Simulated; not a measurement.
How long does PBE0 take for CH3BSeSi?

CH3BSeSi (SMILES B[Se][Si]#C) has 7 atoms, and is taken here as neutral and with spin multiplicity 1. A geometry optimisation at the PBE0-D4/def2-mTZVP level (105 basis functions) finished in 47 s, on 2 threads of an Arm Neoverse V1.

Neighbour distances at the start include: Si–Se 2.30 Å, B–Se 1.92 Å, Si–C 1.67 Å, C–H 1.10 Å. Geometry optimisation, run with an electronic-structure code. Settings: def2-SVP (93 functions). CAM-B3LYP-D4 took 52 s on 1 thread of an Arm Neoverse V2. Result: energy −2755.33249 hartree, dipole 0.53 D.

Neighbour distances at the start include: Si–Se 2.30 Å, B–Se 1.86 Å, Si–C 1.71 Å, C–H 1.08 Å. Geometry optimisation, run with an electronic-structure code. Settings: def2-mTZVP (105 functions). PBE0-D4 took 47 s on 2 threads of an Arm Neoverse V1. Result: energy −2755.21594 hartree, dipole 0.78 D.

The PBE0-D4/def2-mTZVP run was launched with:
    dft run input.yaml --threads 2 --pin off --max-ram 3072MiB --backend cpu --events-out ev --progress --plain --runs-dir out

Times are wall-clock times, each measured once on a shared host, where other jobs can slow it. The times of the program are those of a development build of December 2026. Unless noted, its times include a search for a lower state from other starts. Results belong to these settings; their convergence is not shown here.
